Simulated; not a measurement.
# The cost of calculations on Mo16N

The system is a slab of composition Mo16N. A run at the r²SCAN level (17 atoms, 5×6×1 k mesh) finished in 2.2 min, on 4 threads of an Intel Xeon at 2.5 GHz (Skylake/Cascade Lake).

Cell: 17 atoms, edges of 6.300, 5.456 and 23.182 Å, angles of 90°, 90° and 54.7°. Single points with forces, run with an electronic-structure code. Settings: a 5×6×1 k mesh; no spin polarisation.

| Method | Basis | Gap (eV) | Largest force (eV/Å) | Wall time | Hardware |
| --- | --- | --- | --- | --- | --- |
| PBE | PAW, 420 eV | none | 1.025 | 57 s | 4 threads, Intel Xeon at 2.5 GHz (Skylake/Cascade Lake) |
| revPBE-D3(BJ) | PAW, 420 eV | none | 0.937 | 58 s | 4 threads, Intel Xeon at 2.5 GHz (Skylake/Cascade Lake) |
| r²SCAN | PAW, 500 eV | none | 1.109 | 2.2 min | 4 threads, Intel Xeon at 2.5 GHz (Skylake/Cascade Lake) |
| r²SCAN | PAW, 500 eV | none | 1.109 | 3.5 s | 1 × NVIDIA H100 + 2 threads, AMD EPYC 7R13 (Zen 3) |

No ratio to PBE is drawn for r²SCAN (CPU) or r²SCAN (GPU), since the runs differ in hardware or settings. The forces show that the atoms are well away from equilibrium.

The r²SCAN (CPU) run was launched with `dft run input.yaml --threads 4 --pin off --max-ram 8192MiB --backend cpu --events-out ev --progress --plain --runs-dir out`.

Each time is the wall time of a single run on a host shared with other jobs, which makes it rough. Other jobs may have used the GPU too. The times of the program are those of a development build of December 2026. Results belong to these settings; their convergence is not shown here.
